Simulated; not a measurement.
# Timings for Cd4TeSe3: PBEsol and r²SCAN

The system is a crystal of composition Cd4TeSe3. A relaxation of cell and atoms at the r²SCAN+rVV10 level (8 atoms, 6×6×6 k mesh) finished in 91 s, on 4 threads of an Arm Neoverse V2.

Starting cell: 8 atoms, space group R-3m, edges of 13.548 Å, angles of 17.1°, 23.46 Å³ per atom. Relaxation of cell and atoms, computed with an electronic-structure code. Settings: plane waves to 500 eV with PAW; a 6×6×6 k mesh; no spin polarisation. r²SCAN+rVV10 took 91 s on 4 threads of an Arm Neoverse V2. Result: relaxed volume 23.82 Å³/atom, no gap.

Starting cell: 8 atoms, space group R-3m, edges of 14.796 Å, angles of 17.3°, 31.38 Å³ per atom. Relaxation of cell and atoms, computed with an electronic-structure code. Further output: fields on a grid. Settings: plane waves to 420 eV with PAW; a 6×6×6 k mesh; no spin polarisation. PBEsol took 68 s on 4 threads of an Arm Neoverse V2. Result: relaxed volume 23.46 Å³/atom, no gap.

The r²SCAN+rVV10 run was launched with `dft run input.yaml --threads 4 --pin off --max-ram 4608MiB --backend cpu --events-out ev --progress --plain --runs-dir out`.

Times are wall-clock times, each measured once on a shared host, where other jobs can slow it. The times of the program are those of a development build of December 2026. The results hold for the settings shown, and need not be converged.
